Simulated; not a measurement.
Timings for B108N107I: PBEsol and HSE06

The system is a supercell of composition B108N107I. A run at the HSE06 level (216 atoms, 1×1×1 shifted k mesh) finished in 95 s, on one NVIDIA GB300 GPU and 8 threads of an Arm Neoverse V2.

Cell: 216 atoms, edges of 10.817 Å, angles of 90°, 5.86 Å³ per atom. Single point with forces, populations and analysis of states, computed with an electronic-structure code. Settings: plane waves to 420 eV with PAW; a 1×1×1 shifted k mesh; no spin polarisation; symmetry off. HSE06 took 95 s on one NVIDIA GB300 GPU and 8 threads of an Arm Neoverse V2. Result: gap 1.48 eV, largest force 0.765 eV/Å.

The forces show that the atoms are well away from equilibrium.

Starting cell: 216 atoms, edges of 10.817 Å, angles of 90°, 5.86 Å³ per atom. Its atoms' positions may differ from those above. Relaxation of the atoms, run with an electronic-structure code. Further output: populations. Settings: plane waves to 420 eV with PAW; a 1×1×1 shifted k mesh; no spin polarisation; symmetry off. PBEsol took 56 s on one NVIDIA GB300 GPU and 8 threads of an Arm Neoverse V2. Result: gap 0.98 eV.

The HSE06 run was launched with:
    dft run in.yaml --threads 8 --pin off --max-ram 118750MiB --runs-dir r --events-out ev --progress --plain --backend cuda --devices 0,

Each time is the wall time of a single run on a shared host, where other jobs can slow it. Other jobs may have used the GPU too. The times of the program are those of a development build of December 2026. Gaps lie between the cell's highest filled and lowest empty level on the k mesh. The results hold for the settings shown, and need not be converged.
